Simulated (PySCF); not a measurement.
# The cost of calculations on C2H9B2NO

C2H9B2NO (SMILES BNBCOC) has 15 atoms, and is taken here as neutral and with spin multiplicity 1. A TDDFT calculation at the B3LYP/def2-SVPD level (195 basis functions) took 31 s in PySCF, on 1 thread of an Arm Neoverse V1. Every run below took under a minute.

Neighbour distances include: C–O 1.39 to 1.40 Å, B–N 1.41 to 1.42 Å, B–C 1.57 Å, N–H 1.02 Å. TDDFT calculation with polarisability, run with PySCF 2.14.0 (with in-house routines). Settings: def2-SVPD (195 functions); density fitting; continuum solvent, chloroform. B3LYP (6 singlets) took 31 s on 1 thread of an Arm Neoverse V1. Result: lowest singlet excitation 5.35 eV, HOMO–LUMO gap 6.13 eV.

The geometry is the same as above. NMR calculation, computed with PySCF 2.14.0 (with in-house routines). Settings: pcSseg-1 (147 functions); density fitting; continuum solvent, dichloromethane. PBE0 took 15 s on 1 thread of an Arm Neoverse V1. Result: mean C shielding 119.3 ppm, mean H shielding 26.60 ppm, HOMO–LUMO gap 6.46 eV.

Times are wall-clock times, each measured once on a shared host, where other jobs can slow it. Results belong to these settings; their convergence is not shown here.
